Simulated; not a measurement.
# Timings for BaTi2PbO6: PBE, HSE06 and more

The system is a crystal of composition BaTi2PbO6. A run at the HSE06 level (10 atoms, 4×2×4 k mesh) finished in 60 s, on one NVIDIA H100 GPU and 2 threads of an AMD EPYC 7R13 (Zen 3).

Cell: 10 atoms, space group Pmm2, edges of 3.929, 7.847 and 4.208 Å, angles of 90°, 12.97 Å³ per atom. Single points with forces, stress and bands on a path, computed with an electronic-structure code. Settings: no spin polarisation.
- PBE (plane waves to 420 eV with PAW; 6×4×6 mesh; also fields on a grid): 29 s on 2 threads of an AMD EPYC 7R13 (Zen 3); gap 2.12 eV, pressure 3.7 GPa, largest force 0.169 eV/Å
- r²SCAN (plane waves to 500 eV with PAW; 6×4×6 mesh; also fields on a grid): 35 s on 2 threads of an AMD EPYC 7R13 (Zen 3); gap 2.45 eV, pressure 0.0 GPa, largest force 0.003 eV/Å
- HSE06 (plane waves to 420 eV with PAW; 4×2×4 mesh): 60 s on one NVIDIA H100 GPU and 2 threads of an AMD EPYC 7R13 (Zen 3); gap 3.38 eV, pressure −1.7 GPa, largest force 0.378 eV/Å
- PBE0 (plane waves to 420 eV with PAW; 4×2×4 mesh): 57 s on one NVIDIA H100 GPU and 2 threads of an AMD EPYC 7R13 (Zen 3); gap 4.11 eV, pressure −1.8 GPa, largest force 0.385 eV/Å

No ratio to PBE is drawn for r²SCAN, HSE06 or PBE0, since the runs differ in hardware or settings.

Starting cell: 10 atoms, space group Pmm2, edges of 3.894, 7.778 and 4.635 Å, angles of 90°, 14.04 Å³ per atom. Relaxations of cell and atoms, run with an electronic-structure code. Settings: a 6×4×6 k mesh; no spin polarisation. Hardware for each run: 2 threads of an AMD EPYC 7R13 (Zen 3).
- PBEsol (plane waves to 420 eV with PAW): 3.6 min; relaxed volume 12.58 Å³/atom, gap 2.02 eV
- r²SCAN (plane waves to 500 eV with PAW; also fields on a grid): 5.6 min; relaxed volume 12.97 Å³/atom, gap 2.45 eV

No ratio is drawn from the two times, since the runs differ in settings.

The r²SCAN (relaxation) run was launched with `dft run input.yaml --threads 2 --pin off --max-ram 18432MiB --backend cpu --events-out ev --progress --plain --runs-dir out`.

Times are wall-clock times, each measured once on a host shared with other jobs, which makes it rough. Other jobs may have used the GPU too. The program was a development build of December 2026, and later builds may differ in speed. Gaps are read on the k mesh, which can miss the band edges. The results hold for the settings shown, and need not be converged.
